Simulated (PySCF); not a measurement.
HfH3O4: results and run times by method

HfH3O4 has 8 atoms, and is taken here with a charge of −1 and with spin multiplicity 1. A run at the CCSD(T)/def2-SVPD level (151 basis functions) took 6.8 min in PySCF, on 2 threads of an AMD EPYC 7R43 (Zen 3). Every run below took under ten minutes.

Neighbour distances: Hf–O 1.81 to 2.04 Å, O–H 0.96 Å. Single points, run with PySCF 2.14.0. Settings: density fitting; core potential. Hardware for each run: 2 threads of an AMD EPYC 7R43 (Zen 3).

Method     Basis                        Energy (hartree)  Correlation energy (hartree)  HOMO–LUMO gap (eV)  Wall time  Notes
PBE-D4     def2-TZVPPD (270 functions)  −350.89495        –                             3.98                23 s
SVWN5      def2-TZVPPD (270 functions)  −348.93332        –                             4.17                19 s
r²SCAN-D4  def2-TZVPPD (270 functions)  −351.05836        –                             4.72                38 s
B3LYP-D4   def2-TZVPPD (270 functions)  −351.20945        –                             5.46                16 s
PBE0-D4    def2-TZVPPD (270 functions)  −350.84174        –                             5.94                15 s
ωB97M-V    def2-TZVPPD (270 functions)  −351.01339        –                             9.02                82 s
PBE-QIDH   def2-TZVPPD (270 functions)  −350.72550        –                             –                   16 s       4 frozen orbitals
MP2        def2-TZVPPD (270 functions)  −350.43349        −1.33952                      –                   6.3 s      4 frozen orbitals
CCSD(T)    def2-SVPD (151 functions)    −349.83699        −1.11576                      –                   6.8 min    4 frozen orbitals

At the same numerical settings on the same kind of machine, ωB97M-V/def2-TZVPPD took about 3.6 times as long as PBE-D4/def2-TZVPPD, PBE-QIDH/def2-TZVPPD about 0.70 times and MP2/def2-TZVPPD about 0.28 times. A ratio under one can come from fewer iterations or a quieter host. No ratio to PBE-D4/def2-TZVPPD is drawn for CCSD(T)/def2-SVPD, since the runs differ in settings.

The CCSD(T)/def2-SVPD run was launched with:
    python input.py

Each time is the wall time of a single run on a host shared with other jobs, which makes it rough. Results belong to these settings; their convergence is not shown here.
